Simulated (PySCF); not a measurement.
# HfH2O2BrCl: results and run times by method

HfH2O2BrCl has 7 atoms, and is taken here as neutral and with spin multiplicity 1. A run at the PBE0/def2-SVP level (120 basis functions) needed 70 s in PySCF, on 1 thread of an Intel Xeon at 2.7 GHz.

Neighbour distances include: Hf–Br 2.44 Å, Hf–Cl 2.25 Å, Hf–O 1.85 Å, Hf–H 2.51 to 2.57 Å. Single points with forces, run with PySCF 2.14.0. Settings: core potential. Each run used 1 thread of an Intel Xeon at 2.7 GHz.

| Method | Basis | Energy (hartree) | HOMO–LUMO gap (eV) | Dipole (D) | Wall time |
| --- | --- | --- | --- | --- | --- |
| PBE | def2-SVP (120 functions) | −3233.01508 | 5.70 | 4.15 | 80 s |
| r²SCAN | def2-SVPD (165 functions) | −3233.66807 | 6.28 | 3.92 | 3.0 min |
| HF | def2-SVP (120 functions) | −3229.98087 | 13.19 | 4.31 | 36 s |
| PBE0 | def2-SVP (120 functions) | −3233.10675 | 7.83 | 4.23 | 70 s |

With matching settings and hardware, PBE0/def2-SVP took about 0.87 times as long as PBE/def2-SVP. A ratio under one can come from fewer iterations or a quieter host. No ratio to PBE/def2-SVP is drawn for r²SCAN/def2-SVPD, since the runs differ in settings.

The PBE0/def2-SVP run was launched with `OMP_NUM_THREADS=1 python run.py`.

Times are wall-clock times, each measured once on a shared host, where other jobs can slow it. The results hold for the settings shown, and need not be converged.
